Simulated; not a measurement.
# Timings for C5H7N3: r²SCAN, CCSD(T) and more

C5H7N3 (SMILES Cc1[nH]ncc1C=N) has 15 atoms, and is taken here as neutral and with spin multiplicity 1. A run at the CCSD(T)/def2-SVP level (147 basis functions) finished in 1.8 min, on 2 threads of an Intel Xeon at 2.5 GHz (Skylake/Cascade Lake).

Neighbour distances include: N–N 1.33 Å, C–N 1.27 to 1.35 Å, C–C 1.40 to 1.49 Å, N–H 1.01 to 1.03 Å. Single points, computed with an electronic-structure code. Each run used 2 threads of an Intel Xeon at 2.5 GHz (Skylake/Cascade Lake).

| Method | Basis | Energy (hartree) | Correlation energy (hartree) | Wall time | Notes |
| --- | --- | --- | --- | --- | --- |
| MP2 | def2-TZVPP (346 functions) | −358.26472 | −1.40847 | 46 s | 8 frozen orbitals |
| CCSD(T) | def2-SVP (147 functions) | −357.70130 | −1.24748 | 1.8 min | 8 frozen orbitals |

No cost ratio is given, since the runs differ in settings.

Another geometry was used too. Neighbour distances include: N–N 1.34 Å, C–N 1.26 to 1.35 Å, C–C 1.39 to 1.48 Å, N–H 1.01 to 1.02 Å. Single point, computed with an electronic-structure code. Settings: def2-SVP (147 functions); no search from other starts. r²SCAN-D4 took 6.9 s on 2 threads of an Intel Xeon at 2.5 GHz (Skylake/Cascade Lake). Result: energy −358.50164 hartree, HOMO–LUMO gap 4.50 eV.

The CCSD(T)/def2-SVP run was launched with `dft run input.yaml --threads 2 --pin off --max-ram 5220MiB --events-out events.jsonl --progress --plain --runs-dir runs`.

Times are wall-clock times, each measured once on a host shared with other jobs, which makes it rough. The program was a development build of December 2026, and later builds may differ in speed. Unless noted, its times include a search for a lower state from other starts. The results hold for the settings shown, and need not be converged.
